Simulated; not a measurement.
# Sn4H8O4: results and run times by method

Sn4H8O4 has 16 atoms, and is taken here as neutral and with spin multiplicity 1. A run at the MP2/def2-SVP level (200 basis functions) needed 8.5 s, on 4 threads of an Arm Neoverse V1, building on an earlier run. Every run below took under five minutes.

Neighbour distances: Sn–O 1.99 Å, Sn–H 1.71 Å. Single points, run with an electronic-structure code. Settings: core potential. Each one ran with 4 threads of an Arm Neoverse V1.

| Method | Basis | Energy (hartree) | Correlation energy (hartree) | HOMO–LUMO gap (eV) | Wall time | Notes |
| --- | --- | --- | --- | --- | --- | --- |
| PBE-D4 | def2-TZVP (372 functions) | −1162.81905 | – | 4.69 | 9.5 s | no search from other starts; started from an earlier run |
| B97M-V | def2-TZVP (372 functions) | −1163.07755 | – | 5.29 | 43 s | no search from other starts; started from an earlier run |
| r²SCAN-D4 | def2-TZVP (372 functions) | −1163.32691 | – | 5.28 | 22 s | no search from other starts; started from an earlier run; also forces |
| BHLYP-D4 | def2-TZVP (372 functions) | −1162.72748 | – | 9.43 | 25 s | no search from other starts; started from an earlier run |
| PBE0-D4 | def2-TZVP (372 functions) | −1162.84335 | – | 7.09 | 25 s | no search from other starts; started from an earlier run |
| PBE-QIDH | def2-mTZVP (264 functions) | −1161.64300 | – | – | 76 s | 20 frozen orbitals; also forces |
| MP2 | def2-SVP (200 functions) | −1158.50289 | −1.21222 | – | 8.5 s | 20 frozen orbitals; no search from other starts; started from an earlier run |

No ratio to PBE-D4/def2-TZVP is drawn for the higher levels, because of different settings or a start from an earlier run.

The MP2/def2-SVP run was launched with `dft run in.yaml --threads 4 --pin off --events-out ev --progress --plain --max-ram 6963MiB`.

Each time is the wall time of a single run on a shared host, where other jobs can slow it. The program was a development build of December 2026, and later builds may differ in speed. Unless noted, its times include a search for a lower state from other starts. The results hold for the settings shown, and need not be converged.
